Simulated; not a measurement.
Timings for AgInSnSe4: PBE, HSE06 and more

The system is a crystal of composition AgInSnSe4. A run at the HSE06 level (7 atoms, 4×4×4 k mesh) needed 4.2 min, on 4 threads of an Arm Neoverse V2. Every run below took under five minutes.

Cell: 7 atoms, space group I-4, edges of 7.079 Å, angles of 130.4°, 130.4° and 72.7°, 28.69 Å³ per atom. Single points with forces, stress and bands on a path, run with an electronic-structure code. Settings: no spin polarisation. Hardware for each run: 4 threads of an Arm Neoverse V2.

Method  Basis        k mesh  Gap (eV)  Pressure (GPa)  Largest force (eV/Å)  Wall time  Notes
PBE     PAW, 420 eV  6×6×6   0.76      1.7             0.262                 21 s
r²SCAN  PAW, 500 eV  6×6×6   1.13      0.0             0.001                 25 s
HSE06   PAW, 420 eV  4×4×4   1.61      0.0             0.132                 4.2 min
PBE0    PAW, 420 eV  4×4×4   2.22      −0.2            0.151                 4.3 min    also fields on a grid

No ratio to PBE is drawn for r²SCAN, HSE06 or PBE0, since the runs differ in settings.

Starting cell: 7 atoms, space group I-4, edges of 7.164 Å, angles of 130.6°, 130.6° and 72.4°, 29.60 Å³ per atom. Relaxation of cell and atoms, run with an electronic-structure code. Settings: plane waves to 500 eV with PAW; a 6×6×6 k mesh; no spin polarisation. r²SCAN took 84 s on 4 threads of an Arm Neoverse V2. Result: relaxed volume 28.69 Å³/atom, gap 1.13 eV.

The HSE06 run was launched with:
    dft run input.yaml --threads 4 --pin off --max-ram 5529MiB --backend cpu --events-out ev --progress --plain --runs-dir out

Times are wall-clock times, each measured once on a shared host, where other jobs can slow it. The times of the program are those of a development build of December 2026. Gaps are read on the k mesh, which can miss the band edges. Results belong to these settings; their convergence is not shown here.
